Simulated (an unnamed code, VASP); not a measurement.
# How long does HSE06 take for Cd6Ga6As6S6?

The system is an interface cell of composition Cd6Ga6As6S6. A run at the HSE06 level (24 atoms, 6×4×1 k mesh) took 4.7 min in the unnamed code, on 8 threads of an Intel Xeon Platinum 8488C (Sapphire Rapids).

Cell: 24 atoms, edges of 4.122, 6.717 and 20.955 Å, angles of 90°. Single points, computed with the unnamed code. Settings: no spin polarisation. Hardware for each run: 8 threads of an Intel Xeon Platinum 8488C (Sapphire Rapids).

| Method | Basis | k mesh | Gap (eV) | Largest force (eV/Å) | Wall time | Notes |
| --- | --- | --- | --- | --- | --- | --- |
| r²SCAN | PAW, 500 eV | 6×4×2 | 0.84 | 0.103 | 42 s | also forces |
| HSE06 | PAW, 420 eV | 6×4×1 | 1.21 | – | 4.7 min | also fields on a grid |

No ratio is drawn from the two times, since the runs differ in settings.

Another structure of this composition: 24 atoms, edges of 4.122, 6.717 and 20.956 Å, angles of 90°. Single points with forces and stress, computed with VASP 6.6.1. Settings: a 6×4×2 k mesh; no spin polarisation. Each one ran with 1 MPI rank on an AMD EPYC (Zen 5).

| Method | Basis | Gap (eV) | Largest force (eV/Å) | Notes |
| --- | --- | --- | --- | --- |
| PBEsol | PAW (As, Cd, Ga_d, S), 400 eV | 0.31 | 0.036 | also fields on a grid |
| r²SCAN | PAW (As, Cd, Ga_d, S), 440 eV | 0.83 | 0.124 |  |

The HSE06 run was launched with `dft run input.yaml --threads 8 --pin off --max-ram 20480MiB --backend cpu --events-out ev --progress --plain --runs-dir out`.

Each time is the wall time of a single run on a shared host, where other jobs can slow it. The times of the unnamed code are those of a development build of December 2026. Gaps lie between the cell's highest filled and lowest empty level on the k mesh. Results belong to these settings; their convergence is not shown here.
